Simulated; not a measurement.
What r²SCAN and CCSD(T) cost for InSi2HF2

InSi2HF2 has 6 atoms, and is taken here as neutral and with spin multiplicity 1. A run at the CCSD(T)/def2-SVP level (95 basis functions) needed 15 s, on 1 thread of an Intel Xeon 6975P-C (Granite Rapids). Every run below took under a minute.

Neighbour distances: In–Si 3.01 Å, Si–Si 2.36 Å, Si–F 1.64 to 1.67 Å, Si–H 1.49 Å. Single points, run with an electronic-structure code. Settings: core potential. Hardware for each run: 1 thread of an Intel Xeon 6975P-C (Granite Rapids).

Method   Basis                       Energy (hartree)  Correlation energy (hartree)  Wall time  Notes
MP2      def2-TZVPP (210 functions)  −967.70120        −0.97539                      18 s       16 frozen orbitals
CCSD(T)  def2-SVP (95 functions)     −966.91113        −0.65633                      15 s       16 frozen orbitals

No cost ratio is given, since the runs differ in settings.

Another geometry was used too. Neighbour distances: In–Si 2.76 Å, Si–Si 2.38 Å, Si–F 1.63 to 1.67 Å, Si–H 1.49 Å. Single point, run with an electronic-structure code. Settings: def2-TZVPD (231 functions); core potential. PBE0 took 26 s on 1 thread of an Intel Xeon 6975P-C (Granite Rapids). Result: energy −969.15824 hartree.

Another geometry was used too. Neighbour distances: In–Si 2.95 Å, Si–Si 2.30 Å, Si–F 1.71 to 1.75 Å, Si–H 1.47 Å. Single point, run with an electronic-structure code. Settings: def2-SVP (95 functions); no search from other starts; core potential. r²SCAN-D4 took 1.8 s on 1 thread of an Intel Xeon 6975P-C (Granite Rapids). Result: energy −969.04439 hartree, HOMO–LUMO gap 0.37 eV.

The CCSD(T)/def2-SVP run was launched with:
    dft run input.yaml --threads 1 --pin off --max-ram 2610MiB --events-out events.jsonl --progress --plain --runs-dir runs

Times are wall-clock times, each measured once on a shared host, where other jobs can slow it. The program was a development build of December 2026, and later builds may differ in speed. Unless noted, its times include a search for a lower state from other starts. Results belong to these settings; their convergence is not shown here.
